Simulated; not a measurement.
# Timings for Ge111Si17: PBE, HSE06 and more

The system is a periodic cell of composition Ge111Si17. A run at the HSE06 level (128 atoms, 1×1×1 k mesh) finished in 3.7 min, on one NVIDIA GB300 GPU and 8 threads of an Arm Neoverse V2. Every run below took under five minutes.

Cell: 128 atoms, space group P1, edges of 15.942 Å, angles of 60°, 22.38 Å³ per atom. Single points with forces, populations and analysis of states, computed with an electronic-structure code. Settings: a 1×1×1 k mesh; no spin polarisation. Each run used one NVIDIA GB300 GPU and 8 threads of an Arm Neoverse V2.

| Method | Basis | Gap (eV) | Largest force (eV/Å) | Wall time |
| --- | --- | --- | --- | --- |
| PBE | PAW, 420 eV | 0.25 | 0.093 | 8.8 s |
| r²SCAN | PAW, 500 eV | 0.53 | 0.118 | 15 s |
| HSE06 | PAW, 420 eV | 0.95 | 0.107 | 3.7 min |

No ratio to PBE is drawn for r²SCAN or HSE06, because of different settings or a GPU on a shared host. The gap is 0.70 eV wider with HSE06 than with PBE.

The HSE06 run was launched with `dft run in.yaml --threads 8 --pin off --max-ram 118750MiB --runs-dir r --events-out ev --progress --plain --backend cuda --devices 0,`.

Each time is the wall time of a single run on a shared host, where other jobs can slow it. Other jobs may have used the GPU too. The times of the program are those of a development build of December 2026. Gaps are read on the k mesh, which can miss the band edges. Results belong to these settings; their convergence is not shown here.
